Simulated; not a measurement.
# CH3AlF: results and run times by method

CH3AlF has 6 atoms, and is taken here with a charge of −1 and with spin multiplicity 1. A run at the CCSD(T)/def2-TZVPPD level (176 basis functions) finished in 20 s, on 2 threads of an Arm Neoverse V2. Every run below took under a minute.

Neighbour distances: Al–C 1.84 Å, F–H 0.97 Å, C–H 1.10 Å. No bond of normal length joins CH2Al and HF, which come within 2.39 Å. Single points, computed with an electronic-structure code. Settings: def2-TZVPPD (176 functions). Each run used 2 threads of an Arm Neoverse V2.

| Method | Energy (hartree) | Correlation energy (hartree) | HOMO–LUMO gap (eV) | Wall time | Notes |
| --- | --- | --- | --- | --- | --- |
| PBE-D4 | −381.95251 | – | – | 1.2 s |  |
| r²SCAN-D4 | −382.13341 | – | – | 2.5 s |  |
| B3LYP-D4 | −382.26832 | – | – | 1.6 s |  |
| PBE0-D4 | −381.97170 | – | 3.45 | 1.5 s |  |
| ωB97M-V | −382.16176 | – | – | 5.0 s |  |
| CCSD(T) | −381.55911 | −0.57947 | – | 20 s | 7 frozen orbitals |

On like hardware and at like settings, r²SCAN-D4 took about 2.1 times as long as PBE-D4, ωB97M-V about 4.2 times and CCSD(T) about 17 times.

The CCSD(T) run was launched with `dft run in.yaml --threads 2 --pin off --events-out ev --progress --plain --max-ram 4352MiB`.

Times are wall-clock times, each measured once on a host shared with other jobs, which makes it rough. The program was a development build of December 2026, and later builds may differ in speed. Unless noted, its times include a search for a lower state from other starts. The results hold for the settings shown, and need not be converged.
